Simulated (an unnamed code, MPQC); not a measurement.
# Timings for C2H2O: PW91, RPA@PBE and more

C2H2O (SMILES C=C=O) has 5 atoms, and is taken here as neutral and with spin multiplicity 3, which need not be its ground state. A run at the RPA@PBE/cc-pVTZ level (118 basis functions) took 3.3 s in the unnamed code, on 1 thread of an Arm Neoverse V2. Every run below took under five minutes.

Neighbour distances: C–O 1.16 Å, C–C 1.31 Å, C–H 1.08 Å. Single points, run with the unnamed code. Settings: unrestricted. Hardware for each run: 1 thread of an Arm Neoverse V2.

| Method | Basis | Energy (hartree) | Correlation energy (hartree) | Wall time | Notes |
| --- | --- | --- | --- | --- | --- |
| RPA@PBE | cc-pVTZ (118 functions) | −152.45768 | −0.81731 | 3.3 s | 3 frozen orbitals |
| CCSD(T) | 6-31G* (49 functions) | −152.03623 | −0.41974 | 3.3 s | 3 frozen orbitals |

No cost ratio is given, since the runs differ in settings.

The geometry is the same as above. Single point, computed with MPQC 2.3.1. Settings: cc-pVTZ (118 functions); unrestricted; started from an earlier run. PW91 took 2.2 min on 1 thread of an Arm Neoverse V2. Result: energy −152.47479 hartree.

Another geometry was used too. Neighbour distances: C–O 1.16 Å, C–C 1.31 Å, C–H 1.09 Å. Single point, run with the unnamed code. Settings: def2-TZVPD (132 functions); unrestricted. PBE0 took 1.9 s on 1 thread of an Intel Xeon 6975P-C (Granite Rapids). Result: energy −152.36211 hartree.

The RPA@PBE/cc-pVTZ run was launched with `dft run job.yaml --threads 1 --pin off --max-ram 3480MiB --events-out events.jsonl --progress --plain --runs-dir runs`.

Each time is the wall time of a single run on a host shared with other jobs, which makes it rough. The times of the unnamed code are those of a development build of December 2026. Unless noted, its times include a search for a lower state from other starts. Results belong to these settings; their convergence is not shown here.
